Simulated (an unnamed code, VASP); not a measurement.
# What r²SCAN cost for MgLuH5

The system is a crystal of composition MgLuH5. A relaxation of cell and atoms at the r²SCAN+rVV10 level (7 atoms, 8×8×8 k mesh) took 45 s in the unnamed code, on 4 threads of an Arm Neoverse V2.

Starting cell: 7 atoms, space group Immm, edges of 5.359 Å, angles of 137.8°, 106.4° and 88.7°, 13.57 Å³ per atom. Relaxation of cell and atoms, run with the unnamed code. Further output: fields on a grid. Settings: plane waves to 500 eV with PAW; an 8×8×8 k mesh; no spin polarisation. r²SCAN+rVV10 took 45 s on 4 threads of an Arm Neoverse V2. Result: relaxed volume 13.63 Å³/atom, gap 2.39 eV.

The cell is the same as at the start above. Single point with forces and stress, computed with VASP 6.6.1. Settings: plane waves to 600 eV with PAW (H, Lu, Mg); an 8×8×8 k mesh; no spin polarisation; PBEsol. Result: gap 1.71 eV, pressure 0.1 GPa, largest force 0.017 eV/Å.

The r²SCAN+rVV10 run was launched with `dft run input.yaml --threads 4 --pin off --max-ram 4608MiB --backend cpu --events-out ev --progress --plain --runs-dir out`.

Times are wall-clock times, each measured once on a shared host, where other jobs can slow it. The unnamed code was a development build of December 2026, and later builds may differ in speed. Gaps are read on the k mesh, which can miss the band edges. Results belong to these settings; their convergence is not shown here.
